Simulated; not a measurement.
# How long does r²SCAN take for GaH3O2Cl?

GaH3O2Cl has 7 atoms, and is taken here with a charge of +1 and with spin multiplicity 1. A run at the r²SCAN-D4/def2-SVP level (93 basis functions) finished in 3.3 s, on 2 threads of an AMD EPYC (Zen 3). Every run below took under ten seconds.

Neighbour distances: Ga–Cl 2.13 Å, Ga–O 1.71 Å, O–H 0.96 to 0.97 Å. No bond of normal length joins GaHOCl and H2O, which come within 2.23 Å. Single points, computed with an electronic-structure code. Each one ran with 2 threads of an AMD EPYC (Zen 3).
- r²SCAN-D4 (def2-SVP, 93 functions; no search from other starts): 3.3 s; energy −2536.44271 hartree
- HF (STO-3G, 40 functions): 0.80 s; energy −2504.70214 hartree

No ratio is drawn from the two times, since the runs differ in settings.

The r²SCAN-D4/def2-SVP run was launched with `dft run input.yaml --threads 2 --pin off --max-ram 4350MiB --events-out events.jsonl --progress --plain --runs-dir runs`.

Each time is the wall time of a single run on a shared host, where other jobs can slow it. The program was a development build of December 2026, and later builds may differ in speed. Unless noted, its times include a search for a lower state from other starts. Results belong to these settings; their convergence is not shown here.
